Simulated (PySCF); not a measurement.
# Timings for C3H5Cl3O2Si: KT3 and PBE0

C3H5Cl3O2Si (SMILES CC(=O)O[SiH2]C(Cl)(Cl)Cl) has 14 atoms, and is taken here as neutral and with spin multiplicity 1. An NMR calculation at the PBE0/pcSseg-1 level (206 basis functions) needed 45 s in PySCF, on 1 thread of an Arm Neoverse V2. Every run below took under a minute.

Neighbour distances include: C–Cl 1.78 to 1.79 Å, Si–O 1.71 Å, Si–C 1.91 Å, C–O 1.21 to 1.34 Å. NMR calculations, computed with PySCF 2.14.0 (with in-house routines). Settings: pcSseg-1 (206 functions); density fitting. Each one ran with 1 thread of an Arm Neoverse V2.

| Method | Mean C shielding (ppm) | Mean H shielding (ppm) | HOMO–LUMO gap (eV) | Wall time | Notes |
| --- | --- | --- | --- | --- | --- |
| KT3 | 82.4 | 28.16 | 4.90 | 42 s |  |
| PBE0 | 80.6 | 28.04 | 7.60 | 45 s | also field gradients and fields on a grid |

No ratio is drawn from the two times, since the runs differ in settings.

Each time is the wall time of a single run on a host shared with other jobs, which makes it rough. Results belong to these settings; their convergence is not shown here.
